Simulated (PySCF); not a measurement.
# The cost of calculations on C6H8

C6H8 (SMILES C#CCCC=C) has 14 atoms, and is taken here as neutral and with spin multiplicity 1. An NMR calculation at the PBE0/pcSseg-1 level (142 basis functions) took 10 s in PySCF, on 1 thread of an Arm Neoverse V2.

Neighbour distances: C–C 1.20 to 1.54 Å, C–H 1.05 to 1.09 Å. NMR calculations, computed with PySCF 2.14.0 (with in-house routines). Settings: density fitting. Hardware for each run: 1 thread of an Arm Neoverse V2.

| Method | Basis | Mean C shielding (ppm) | Mean H shielding (ppm) | HOMO–LUMO gap (eV) | Wall time | Notes |
| --- | --- | --- | --- | --- | --- | --- |
| PW91 | def2-SVPD (184 functions) | 115.3 | 28.18 | 5.56 | 27 s | continuum solvent, chloroform |
| BHandHLYP | aug-cc-pVDZ (210 functions) | 120.1 | 28.53 | 8.74 | 17 s |  |
| PBE0 | pcSseg-1 (142 functions) | 104.1 | 28.28 | 7.79 | 10 s | also field gradients |

No ratio to PW91/def2-SVPD is drawn for BHandHLYP/aug-cc-pVDZ or PBE0/pcSseg-1, since the runs differ in settings.

Each time is the wall time of a single run on a host shared with other jobs, which makes it rough. The results hold for the settings shown, and need not be converged.
